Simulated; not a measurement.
# How long does CCSD(T) take for CH2NTe?

CH2NTe has 5 atoms, and is taken here with a charge of +1 and with spin multiplicity 1. A run at the CCSD(T)/def2-TZVPP level (140 basis functions) finished in 23 s, on 2 threads of an Arm Neoverse V2.

Neighbour distances: N–Te 2.04 Å, C–N 1.14 Å, Te–H 1.66 Å, C–H 1.08 Å. Single points, computed with an electronic-structure code. Settings: def2-TZVPP (140 functions); core potential. Hardware for each run: 2 threads of an Arm Neoverse V2.

| Method | Energy (hartree) | Correlation energy (hartree) | HOMO–LUMO gap (eV) | Wall time | Notes |
| --- | --- | --- | --- | --- | --- |
| PBE-D4 | −361.67230 | – | – | 1.1 s |  |
| r²SCAN-D4 | −361.83549 | – | – | 2.3 s |  |
| B3LYP-D4 | −361.88525 | – | – | 1.6 s |  |
| PBE0-D4 | −361.68558 | – | 4.54 | 1.5 s |  |
| ωB97M-V | −361.72742 | – | – | 5.5 s |  |
| CCSD(T) | −361.02214 | −0.80342 | – | 23 s | 6 frozen orbitals |

With matching settings and hardware, r²SCAN-D4 took about 2.1 times as long as PBE-D4, ωB97M-V about 5.0 times and CCSD(T) about 21 times.

The CCSD(T) run was launched with `dft run in.yaml --threads 2 --pin off --events-out ev --progress --plain --max-ram 4352MiB`.

Times are wall-clock times, each measured once on a host shared with other jobs, which makes it rough. The times of the program are those of a development build of December 2026. Unless noted, its times include a search for a lower state from other starts. The results hold for the settings shown, and need not be converged.
